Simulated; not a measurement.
The cost of calculations on Cu2Cl2

Cu2Cl2 has 4 atoms, and is taken here with a charge of −1 and with spin multiplicity 2. A run at the CCSD(T)/def2-SVPD level (122 basis functions) finished in 55 s, on 4 threads of an Intel Xeon at 2.5 GHz, building on an earlier run. Every run below took under a minute.

Neighbour distances: Cu–Cu 2.44 Å, Cu–Cl 2.15 to 2.28 Å. Single points, run with an electronic-structure code. Settings: unrestricted; no search from other starts. Hardware for each run: 4 threads of an Intel Xeon at 2.5 GHz.

Method     Basis                       Energy (hartree)  Correlation energy (hartree)  Wall time  Notes
PBE-D4     def2-TZVPD (188 functions)  −4200.83521       –                             6.0 s      started from an earlier run; also forces
r²SCAN-D4  def2-TZVPD (188 functions)  −4201.60641       –                             15 s       started from an earlier run
HF         6-31G (80 functions)        −4196.36029       –                             3.0 s
HSE06-D4   def2-TZVPD (188 functions)  −4200.87202       –                             12 s       started from an earlier run
LC-ωPBE    def2-TZVPD (188 functions)  −4201.00833       –                             9.6 s      started from an earlier run
PBE0-D4    def2-TZVPD (188 functions)  −4200.89349       –                             13 s       started from an earlier run
MP2        def2-TZVPD (188 functions)  −4198.32858       −1.25598                      10 s       28 frozen orbitals; started from an earlier run
RPA@PBE    def2-TZVPD (188 functions)  −4198.65067       −1.70844                      11 s       28 frozen orbitals; started from an earlier run
CCSD(T)    def2-SVPD (122 functions)   −4197.25196       −0.92435                      55 s       28 frozen orbitals; started from an earlier run

No ratio to PBE-D4/def2-TZVPD is drawn for the higher levels, since the runs differ in settings. The highest filled level lies above zero in at least one run, where the extra charge is then held only by the finite basis.

The CCSD(T)/def2-SVPD run was launched with:
    dft run in.yaml --threads 4 --pin off --events-out ev --progress --plain --max-ram 4787MiB

Times are wall-clock times, each measured once on a shared host, where other jobs can slow it. The times of the program are those of a development build of December 2026. Results belong to these settings; their convergence is not shown here.
